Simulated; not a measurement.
# C3HFNa: results and run times by method

C3HFNa has 6 atoms, and is taken here with a charge of +1 and with spin multiplicity 1. A run at the r²SCAN-D4/def2-SVP level (76 basis functions) finished in 1.5 s, on 2 threads of an Arm Neoverse V1. Every run below took under ten seconds.

Neighbour distances: Na–C 2.35 Å, C–C 1.26 to 1.31 Å, F–H 0.95 Å. No bond of normal length joins C3Na and HF, which come within 1.88 Å. Single points, computed with an electronic-structure code. Each run used 2 threads of an Arm Neoverse V1.

| Method | Basis | Energy (hartree) | Wall time | Notes |
| --- | --- | --- | --- | --- |
| r²SCAN-D4 | def2-SVP (76 functions) | −376.22281 | 1.5 s | no search from other starts |
| HF | STO-3G (30 functions) | −370.32289 | 0.14 s |  |

No ratio is drawn from the two times, since the runs differ in settings.

The r²SCAN-D4/def2-SVP run was launched with `dft run input.yaml --threads 2 --pin off --max-ram 4350MiB --events-out events.jsonl --progress --plain --runs-dir runs`.

Each time is the wall time of a single run on a shared host, where other jobs can slow it. The program was a development build of December 2026, and later builds may differ in speed. Unless noted, its times include a search for a lower state from other starts. The results hold for the settings shown, and need not be converged.
